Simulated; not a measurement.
Ta2NbO4 at 2 levels of theory: results, times and hardware

The system is a crystal of composition Ta2NbO4. A run at the r²SCAN level (7 atoms, 6×12×6 k mesh) finished in 44 s, on 1 thread of an AMD EPYC 7R43 (Zen 3).

Cell: 7 atoms, space group P2/m, edges of 5.083, 2.807 and 5.780 Å, angles of 90°, 101° and 90°, 11.56 Å³ per atom. Single points with forces and stress, computed with an electronic-structure code. Settings: a 6×12×6 k mesh; no spin polarisation. Hardware for each run: 1 thread of an AMD EPYC 7R43 (Zen 3).

Method  Basis        Gap (eV)  Pressure (GPa)  Largest force (eV/Å)  Wall time  Notes
PBE     PAW, 420 eV  none      0.0             0.004                 2.7 min    also bands on a path, DOS, Bader charges, populations and fields on a grid
r²SCAN  PAW, 500 eV  none      −5.1            0.441                 44 s

No ratio is drawn from the two times, since the runs differ in settings.

The r²SCAN run was launched with:
    dft run input.yaml --threads 1 --pin off --max-ram 2560MiB --backend cpu --events-out ev --progress --plain --runs-dir out

Each time is the wall time of a single run on a shared host, where other jobs can slow it. The program was a development build of December 2026, and later builds may differ in speed. Results belong to these settings; their convergence is not shown here.
